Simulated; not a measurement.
# Sb2O at 2 levels of theory: results, times and hardware

The system is a periodic cell of composition Sb2O. A run at the r²SCAN level (3 atoms, 10×10×10 k mesh) took 2.9 min, on 1 thread of an AMD EPYC 9R45 (Zen 5). Every run below took under five minutes.

Cell: 3 atoms, space group P1, edges of 4.364, 4.591 and 4.884 Å, angles of 117.4°, 115° and 89.5°, 25.55 Å³ per atom. Single points with forces, stress, bands on a path, DOS, Bader charges, populations and fields on a grid, computed with an electronic-structure code. Settings: a 10×10×10 k mesh; no spin polarisation. Hardware for each run: 1 thread of an AMD EPYC 9R45 (Zen 5).
- PBE (plane waves to 420 eV with PAW): 2.0 min; no gap, pressure 0.0 GPa, largest force 0.003 eV/Å
- r²SCAN (plane waves to 500 eV with PAW): 2.9 min; no gap, pressure −2.2 GPa, largest force 0.451 eV/Å

No cost ratio is given, since the runs differ in settings.

The r²SCAN run was launched with `dft run input.yaml --threads 1 --pin off --max-ram 2560MiB --backend cpu --events-out ev --progress --plain --runs-dir out`.

Each time is the wall time of a single run on a host shared with other jobs, which makes it rough. The program was a development build of December 2026, and later builds may differ in speed. Results belong to these settings; their convergence is not shown here.
